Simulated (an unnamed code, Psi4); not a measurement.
# Timings for C5H10O3: PBE, CCSD(T) and more

C5H10O3 has 18 atoms, and is taken here with a charge of +1 and with spin multiplicity 2. A run at the CCSD(T)/def2-TZVPP level (388 basis functions) took 7.4 min in the unnamed code, on one NVIDIA H100 GPU and 2 threads of an AMD EPYC 7R13 (Zen 3).

Neighbour distances: C–O 1.40 to 1.42 Å, C–C 1.51 to 1.52 Å, O–H 0.96 Å, C–H 1.09 to 1.10 Å. Single points, run with the unnamed code. Settings: unrestricted. Hardware for each run: one NVIDIA H100 GPU and 2 threads of an AMD EPYC 7R13 (Zen 3).

| Method | Basis | Energy (hartree) | Correlation energy (hartree) | Wall time | Notes |
| --- | --- | --- | --- | --- | --- |
| PBE-D4 | def2-TZVPP (388 functions) | −421.56020 | – | 14 s |  |
| r²SCAN-D4 | def2-TZVPP (388 functions) | −421.81705 | – | 14 s |  |
| B3LYP-D4 | def2-TZVPP (388 functions) | −422.05382 | – | 11 s |  |
| PBE0-D4 | def2-TZVPP (388 functions) | −421.56513 | – | 8.5 s |  |
| ωB97M-V | def2-TZVPP (388 functions) | −421.85532 | – | 18 s |  |
| B2PLYP | def2-TZVPP (388 functions) | −421.68991 | – | 16 s | 8 frozen orbitals |
| MP2 | def2-QZVPP (756 functions) | −421.18578 | −1.60764 | 23 s | 8 frozen orbitals |
| CCSD(T) | def2-TZVPP (388 functions) | −421.19842 | −1.63912 | 7.4 min | 8 frozen orbitals |

No ratio to PBE-D4/def2-TZVPP is drawn for the higher levels, because of different settings or searches for a lower state. The T1 diagnostic reaches 0.053, so coupled cluster is less dependable here than usual.

Another geometry was used too. Neighbour distances: C–O 1.39 to 1.41 Å, C–C 1.51 to 1.52 Å, O–H 0.96 Å, C–H 1.09 to 1.11 Å. Single points, computed with Psi4 1.11. Settings: def2-TZVP (308 functions); unrestricted; density fitting.

| Method | Energy (hartree) | Correlation energy (hartree) | Notes |
| --- | --- | --- | --- |
| PBE | −421.53871 | – | also forces |
| r²SCAN | −421.80463 | – | also forces |
| HF | −419.50579 | – | also forces |
| CAM-B3LYP | −421.81794 | – | also forces |
| DSD-PBEP86 | −421.29157 | – | 8 frozen orbitals; density fitting for correlation |
| MP2 | −421.04513 | −1.53934 | 8 frozen orbitals; density fitting for correlation |

No ratio to PBE is drawn for the higher levels, since the runs differ in hardware or settings.

The CCSD(T)/def2-TZVPP run was launched with `dft run in.yaml --threads 2 --pin off --events-out ev --progress --plain --max-ram 22528MiB --backend cuda --devices 0, --max-vram 18GiB`.

Each time is the wall time of a single run on a shared host, where other jobs can slow it. Other jobs may have used the GPU too. The unnamed code was a development build of December 2026, and later builds may differ in speed. Unless noted, its times include a search for a lower state from other starts. The results hold for the settings shown, and need not be converged.
